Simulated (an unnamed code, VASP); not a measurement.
# What PBE and G₀W₀+BSE@PBE cost for MgO

The system is a crystal of composition MgO. A run at the G₀W₀+BSE@PBE level (2 atoms, 7×7×6 k mesh) finished in 4.3 min in VASP, with 1 MPI rank on an Intel Xeon 6975P-C (Granite Rapids).

Cell: 2 atoms, space group P-6m2, edges of 2.938, 2.938 and 2.680 Å, angles of 90°, 90° and 120°, 10.02 Å³ per atom. Single points, run with VASP 6.6.1. Settings: no spin polarisation.

| Method | Basis | k mesh | Gap (eV) | Lowest direct exciton (eV) | Pressure (GPa) | Wall time | Hardware | Notes |
| --- | --- | --- | --- | --- | --- | --- | --- | --- |
| LDA | PAW (Mg, O), 520 eV | 12×12×8 | 2.94 | – | −11.0 | 5.1 s | 1 MPI rank, Intel Xeon 6975P-C (Granite Rapids) | also forces and stress |
| PBE | PAW (Mg, O), 520 eV | 12×12×8 | 3.00 | – | −0.6 | 11 s | 1 MPI rank, Intel Xeon Platinum 8488C (Sapphire Rapids) | also forces, stress and fields on a grid |
| r²SCAN | PAW (Mg, O), 520 eV | 12×12×8 | 3.76 | – | −6.2 | 24 s | 1 MPI rank, Intel Xeon 6975P-C (Granite Rapids) | also forces and stress |
| HF | PAW (Mg, O), 520 eV | 5×5×5 | 13.21 | – | −8.1 | 9.5 min | 1 MPI rank, Intel Xeon Platinum 8259CL (Cascade Lake) | also forces and stress |
| B3LYP | PAW (Mg, O), 520 eV | 5×5×5 | 5.16 | – | −3.7 | 2.4 min | 1 MPI rank, AMD EPYC 7R13 (Zen 3) | also forces and stress |
| HSE06 | PAW (Mg, O), 520 eV | 6×6×6 | 4.57 | – | −6.0 | 6.7 min | 1 MPI rank, Intel Xeon 6975P-C (Granite Rapids) | PRECFOCK = Fast; also forces, stress and bands on a path |
| PBE0 | PAW (Mg, O), 520 eV | 6×6×6 | 5.30 | – | −6.0 | 8.5 min | 1 MPI rank, Intel Xeon 6975P-C (Granite Rapids) | PRECFOCK = Fast; also forces, stress and bands on a path |
| G₀W₀@LDA | PAW (Mg_GW, O_GW), 500 eV | 4×4×4 | 5.22 | – | – | 22 s | 4 MPI ranks, Intel Xeon Platinum 8488C (Sapphire Rapids) | 132 bands; screening to 200 eV; PRECFOCK = Fast |
| G₀W₀@PBE | PAW (Mg_GW, O_GW), 450 eV | 3×3×3 | 5.03 | – | – | 28 s | 4 MPI ranks, Intel Xeon Platinum 8259CL (Cascade Lake) | 436 bands; screening to 300 eV; PRECFOCK = Fast |
| G₀W₀@PBEsol | PAW (Mg_GW, O_GW), 500 eV | 4×4×4 | 5.20 | – | – | 24 s | 4 MPI ranks, Intel Xeon Platinum 8488C (Sapphire Rapids) | 132 bands; screening to 200 eV; PRECFOCK = Fast |
| G₀W₀+BSE@PBE | PAW (Mg_GW, O_GW), 450 eV | 7×7×6 | 4.86 | 4.58 | – | 4.3 min | 1 MPI rank, Intel Xeon 6975P-C (Granite Rapids) | 34 bands; screening to 100 eV; BSE over 4 filled and 6 empty bands; PRECFOCK = Fast in GW |

On like hardware and at like settings, r²SCAN took about 4.6 times as long as LDA. No ratio to LDA is drawn for the other higher levels, since the runs differ in hardware or settings. The gap is 0.76 eV wider with r²SCAN than with PBE. The 5.22 eV of G₀W₀@LDA is a quasiparticle gap; its starting point has 2.98 eV. The exciton of G₀W₀+BSE@PBE is to be compared with that run's direct quasiparticle gap of 5.31 eV. The times of r²SCAN, HF, B3LYP, HSE06 and PBE0 include a first step with PBE, which took 4.9 s, 6.8 s, 3.4 s, 2.2 s and 2.5 s. Of the 4.3 min for G₀W₀+BSE@PBE, the GW step itself took 2.0 min and the BSE step took 2.2 min.

The cell is the same as above. Single points, run with the unnamed code. Settings: no spin polarisation.

| Method | Basis | k mesh | Gap (eV) | Pressure (GPa) | Hardware | Notes |
| --- | --- | --- | --- | --- | --- | --- |
| PBE | PAW, 420 eV | 6×6×6 | 3.02 | 0.0 | 1 thread, Intel Xeon Platinum 8488C (Sapphire Rapids) | also forces and stress |
| r²SCAN | PAW, 500 eV | 10×10×10 | 3.79 | −5.2 | 2 threads, Intel Xeon at 2.5 GHz (Skylake/Cascade Lake) | also forces, stress, bands on a path, fields on a grid and band characters |
| HF | PAW, 420 eV | 5×5×5 | 13.30 | −8.4 | 1 × NVIDIA H100 + 2 threads, AMD EPYC 7R13 (Zen 3) | also forces, stress, bands on a path and fields on a grid |
| PBE0 | PAW, 420 eV | 5×5×5 | 5.36 | −5.6 | 1 × NVIDIA H100 + 2 threads, AMD EPYC 7R13 (Zen 3) | also forces, stress, bands on a path and fields on a grid |
| G₀W₀@PBEsol | PAW, 420 eV | 6×6×6 | 5.10 | – | 1 × NVIDIA H100 + 2 threads, AMD EPYC 7R13 (Zen 3) | 148 empty bands; screening to 220 eV; contour deformation |

No ratio to PBE is drawn for r²SCAN, PBE0 or G₀W₀@PBEsol, since the runs differ in hardware and settings. The 5.10 eV of G₀W₀@PBEsol is a quasiparticle gap; its starting point has 2.92 eV.

The starting cell is the same as above. Relaxations of cell and atoms, computed with VASP 6.6.1. Settings: plane waves to 600 eV with PAW (Mg, O); no spin polarisation.

| Method | k mesh | Relaxed volume (Å³/atom) | Gap (eV) | Wall time | Hardware |
| --- | --- | --- | --- | --- | --- |
| PBE | 12×12×8 | 9.95 | 3.05 | 22 s | 1 MPI rank, Intel Xeon Platinum 8488C (Sapphire Rapids) |
| r²SCAN | 9×9×8 | 9.58 | 4.12 | 1.9 min | 1 MPI rank, Intel Xeon Platinum 8488C (Sapphire Rapids) |
| HSE06 | 5×5×5 | 9.59 | 4.95 | 7.8 min | 1 MPI rank, Intel Xeon 6975P-C (Granite Rapids) |

No ratio to PBE is drawn for r²SCAN or HSE06, since the runs differ in hardware or settings. The times of r²SCAN and HSE06 include a first step with PBE, which took 6.6 s and 2.1 s. A busy host probably lengthened the run of HSE06.

Each step of the G₀W₀+BSE@PBE run was launched with `mpirun -np 1 vasp_std > vasp.out`.

Each time is the wall time of a single run on a host shared with other jobs, which makes it rough. Gaps are read on the k mesh, which can miss the band edges. The 3×3×3 mesh is coarse, and a denser one would cost more. The results hold for the settings shown, and need not be converged.
